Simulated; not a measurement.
# K5H5: results and run times by method

K5H5 has 10 atoms, and is taken here as neutral and with spin multiplicity 1. A run at the CCSD(T)/def2-SVP level (145 basis functions) needed 40 s, on 4 threads of an Arm Neoverse V1, building on an earlier run.

Neighbour distances: K–K 3.72 to 5.04 Å, K–H 2.44 to 2.90 Å. Single points, run with an electronic-structure code. Settings: no search from other starts; started from an earlier run. Each run used 4 threads of an Arm Neoverse V1.

| Method | Basis | Energy (hartree) | Correlation energy (hartree) | HOMO–LUMO gap (eV) | Dipole (D) | Wall time | Notes |
| --- | --- | --- | --- | --- | --- | --- | --- |
| PBE-D4 | def2-TZVP (195 functions) | −3001.48034 | – | 2.46 | 6.26 | 6.0 s | also forces |
| r²SCAN-D4 | def2-TZVP (195 functions) | −3002.39496 | – | 3.25 | – | 11 s |  |
| B3LYP-D4 | def2-TZVP (195 functions) | −3002.69313 | – | 3.55 | – | 9.5 s |  |
| PBE0-D4 | def2-TZVP (195 functions) | −3001.72594 | – | 3.91 | – | 9.0 s |  |
| r²SCANh-D4 | def2-TZVP (195 functions) | −3002.39767 | – | 3.72 | – | 14 s |  |
| CCSD(T) | def2-SVP (145 functions) | −2998.63492 | −0.39347 | – | – | 40 s | 25 frozen orbitals |

No ratio to PBE-D4/def2-TZVP is drawn for the higher levels, since the runs differ in settings.

The CCSD(T)/def2-SVP run was launched with `dft run in.yaml --threads 4 --pin off --events-out ev --progress --plain --max-ram 3916MiB`.

Each time is the wall time of a single run on a host shared with other jobs, which makes it rough. The program was a development build of December 2026, and later builds may differ in speed. The results hold for the settings shown, and need not be converged.
